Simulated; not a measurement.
# Li3BiS3: results and run times by method

The system is a crystal of composition Li3BiS3. A run at the r²SCAN level (14 atoms, 5×5×5 k mesh) took 79 s, on 1 thread of an Arm Neoverse V1. Every run below took under five minutes.

Cell: 14 atoms, space group R-3, edges of 7.749 Å, angles of 54.8°, 20.65 Å³ per atom. Single points with forces, stress, populations and field gradients, computed with an electronic-structure code. Settings: a 5×5×5 k mesh; no spin polarisation. Hardware for each run: 1 thread of an Arm Neoverse V1.

| Method | Basis | Gap (eV) | Pressure (GPa) | Largest force (eV/Å) | Wall time |
| --- | --- | --- | --- | --- | --- |
| PBE | PAW, 420 eV | 2.47 | 0.1 | 0.053 | 36 s |
| r²SCAN | PAW, 500 eV | 2.83 | −0.6 | 0.099 | 79 s |

No cost ratio is given, since the runs differ in settings.

The r²SCAN run was launched with `dft run input.yaml --threads 1 --pin off --max-ram 2560MiB --backend cpu --events-out ev --progress --plain --runs-dir out`.

Each time is the wall time of a single run on a host shared with other jobs, which makes it rough. The program was a development build of December 2026, and later builds may differ in speed. Gaps are read on the k mesh, which can miss the band edges. Results belong to these settings; their convergence is not shown here.
